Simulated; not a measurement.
# Ga9P9H24: results and run times by method

Ga9P9H24 has 42 atoms, and is taken here with a charge of +1 and with spin multiplicity 2. A run at the PBE0-D4/def2-TZVP level (909 basis functions) finished in 43 s, on one NVIDIA H100 GPU and 5 threads of an AMD EPYC 7R13 (Zen 3). Every run below took under five minutes.

Neighbour distances: Ga–P 2.37 to 2.45 Å, Ga–H 1.56 Å, P–H 1.42 Å. Single points, computed with an electronic-structure code. Settings: unrestricted. Each one ran with one NVIDIA H100 GPU and 5 threads of an AMD EPYC 7R13 (Zen 3).

| Method | Basis | Energy (hartree) | Wall time | Notes |
| --- | --- | --- | --- | --- |
| PBE | STO-3G (267 functions) | −20168.04931 | 3.2 min | also forces |
| revPBE-D4 | def2-TZVP (909 functions) | −20408.88954 | 31 s | no search from other starts; density fitting; started from an earlier run |
| PBE0-D4 | def2-TZVP (909 functions) | −20407.20647 | 43 s | no search from other starts; density fitting |

No ratio to PBE/STO-3G is drawn for PBE0-D4/def2-TZVP, since the runs differ in settings. A busy host probably lengthened the run of revPBE-D4/def2-TZVP.

The PBE0-D4/def2-TZVP run was launched with `dft run in.yaml --threads 5 --pin off --events-out ev --progress --plain --max-ram 66560MiB --backend cuda --devices 0, --max-vram 37GiB`.

Times are wall-clock times, each measured once on a shared host, where other jobs can slow it. Other jobs may have used the GPU too. The program was a development build of December 2026, and later builds may differ in speed. Unless noted, its times include a search for a lower state from other starts. The results hold for the settings shown, and need not be converged.
